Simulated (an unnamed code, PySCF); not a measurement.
# The cost of calculations on C6H12N

C6H12N (SMILES C=CC[NH+]1CCC1) has 19 atoms, and is taken here with a charge of +1 and with spin multiplicity 1.

Neighbour distances: C–N 1.48 to 1.49 Å, C–C 1.32 to 1.53 Å, N–H 1.02 Å, C–H 1.08 to 1.09 Å. Single points, computed with the unnamed code. Hardware for each run: 4 threads of an Arm Neoverse V1.

| Method | Basis | Energy (hartree) | Wall time | Notes |
| --- | --- | --- | --- | --- |
| r²SCAN-D4 | def2-SVP (158 functions) | −289.92739 | 2.4 s | no search from other starts |
| HF | STO-3G (47 functions) | −284.97440 | 0.22 s |  |

No ratio is drawn from the two times, since the runs differ in settings.

Another geometry was used too. Neighbour distances: C–N 1.48 to 1.50 Å, C–C 1.32 to 1.53 Å, N–H 1.02 Å, C–H 1.08 to 1.09 Å. NMR calculation with field gradients, computed with PySCF 2.14.0 (with in-house routines). Settings: pcSseg-1 (179 functions); density fitting; PBE0. Result: mean C shielding 109.3 ppm, mean H shielding 27.15 ppm, HOMO–LUMO gap 7.75 eV.

The r²SCAN-D4/def2-SVP run was launched with `dft run input.yaml --threads 4 --pin off --max-ram 7830MiB --events-out events.jsonl --progress --plain --runs-dir runs`.

Each time is the wall time of a single run on a shared host, where other jobs can slow it. The unnamed code was a development build of December 2026, and later builds may differ in speed. Unless noted, its times include a search for a lower state from other starts. Results belong to these settings; their convergence is not shown here.
